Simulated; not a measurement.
# MgZn2N2 at 5 levels of theory: results, times and hardware

The system is a crystal of composition MgZn2N2. A run at the HSE06 level (5 atoms, 6×6×4 k mesh) finished in 61 s, on one NVIDIA H100 GPU and 2 threads of an AMD EPYC 7R13 (Zen 3).

Cell: 5 atoms, space group P-3m1, edges of 3.309, 3.309 and 5.728 Å, angles of 90°, 90° and 120°, 10.87 Å³ per atom. Single points with forces and stress, computed with an electronic-structure code. Settings: no spin polarisation.

| Method | Basis | k mesh | Gap (eV) | Pressure (GPa) | Largest force (eV/Å) | Wall time | Hardware | Notes |
| --- | --- | --- | --- | --- | --- | --- | --- | --- |
| PBE | PAW, 420 eV | 6×6×4 | 0.31 | 5.0 | 0.166 | 1.8 s | 4 threads, Arm Neoverse N1 | also fields on a grid |
| r²SCAN | PAW, 500 eV | 9×9×4 | 0.69 | 0.0 | 0.001 | 4.6 s | 2 threads, Arm Neoverse V2 |  |
| HSE06 | PAW, 420 eV | 6×6×4 | 1.46 | 0.6 | 0.110 | 61 s | 1 × NVIDIA H100 + 2 threads, AMD EPYC 7R13 (Zen 3) | also bands on a path |
| PBE0 | PAW, 420 eV | 6×6×4 | 2.12 | 0.5 | 0.104 | 42 s | 1 × NVIDIA H100 + 2 threads, AMD EPYC 7R13 (Zen 3) | also bands on a path |

No ratio to PBE is drawn for r²SCAN, HSE06 or PBE0, since the runs differ in hardware and settings. The gap is 1.15 eV wider with HSE06 than with PBE.

Starting cell: 5 atoms, space group P-3m1, edges of 3.339, 3.339 and 5.828 Å, angles of 90°, 90° and 120°, 11.25 Å³ per atom. Relaxations of cell and atoms, computed with an electronic-structure code. Settings: a 12×12×4 k mesh; no spin polarisation. Each run used 2 threads of an AMD EPYC 7R13 (Zen 3).

| Method | Basis | Relaxed volume (Å³/atom) | Gap (eV) | Wall time | Notes |
| --- | --- | --- | --- | --- | --- |
| LDA | PAW, 420 eV | 10.43 | 0.52 | 18 s | also fields on a grid |
| r²SCAN | PAW, 500 eV | 10.87 | 0.69 | 25 s |  |

No cost ratio is given, since the runs differ in settings.

The r²SCAN (relaxation) run was launched with `dft run input.yaml --threads 2 --pin off --max-ram 29491MiB --backend cpu --events-out ev --progress --plain --runs-dir out`.

Each time is the wall time of a single run on a shared host, where other jobs can slow it. Other jobs may have used the GPU too. The program was a development build of December 2026, and later builds may differ in speed. Gaps are read on the k mesh, which can miss the band edges. The results hold for the settings shown, and need not be converged.
